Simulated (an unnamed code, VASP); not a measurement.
# Timings for GaAl3N4: PBE, HSE06 and more

The system is a crystal of composition GaAl3N4. A run at the HSE06 level (8 atoms, 6×6×6 k mesh) needed 2.2 min in the unnamed code, on 4 threads of an Arm Neoverse V2.

Cell: 8 atoms, space group I-42m, edges of 5.389 Å, angles of 131.8°, 131.8° and 70.6°, 10.66 Å³ per atom. Single points with forces and stress, computed with the unnamed code. Settings: no spin polarisation.

| Method | Basis | k mesh | Gap (eV) | Pressure (GPa) | Largest force (eV/Å) | Wall time | Hardware | Notes |
| --- | --- | --- | --- | --- | --- | --- | --- | --- |
| PBE | PAW, 420 eV | 8×8×8 | 3.41 | 5.0 | 0.075 | 5.5 s | 4 threads, Arm Neoverse V2 | also bands on a path |
| r²SCAN | PAW, 500 eV | 6×6×6 | 3.98 | 0.0 | 0.001 | 9.2 s | 2 threads, Arm Neoverse V2 |  |
| HSE06 | PAW, 420 eV | 6×6×6 | 4.61 | −0.5 | 0.021 | 2.2 min | 4 threads, Arm Neoverse V2 | also bands on a path |
| PBE0 | PAW, 420 eV | 6×6×6 | 5.34 | −0.6 | 0.023 | 2.2 min | 4 threads, Arm Neoverse V2 | also bands on a path and fields on a grid |

No ratio to PBE is drawn for r²SCAN, HSE06 or PBE0, since the runs differ in hardware or settings.

Starting cell: 8 atoms, space group I-42m, edges of 5.435 Å, angles of 131.8°, 131.8° and 70.5°, 10.93 Å³ per atom. Relaxation of cell and atoms, run with VASP 6.6.1. Settings: plane waves to 660 eV with PAW (Al, Ga_d, N); an 8×8×8 k mesh; no spin polarisation; r²SCAN. Result: relaxed volume 10.66 Å³/atom, gap 3.98 eV.

r²SCAN includes a first relaxation with PBE.

The HSE06 run was launched with `dft run input.yaml --threads 4 --pin off --max-ram 6451MiB --backend cpu --events-out ev --progress --plain --runs-dir out`.

Times are wall-clock times, each measured once on a host shared with other jobs, which makes it rough. The times of the unnamed code are those of a development build of December 2026. Gaps are read on the k mesh, which can miss the band edges. The results hold for the settings shown, and need not be converged.
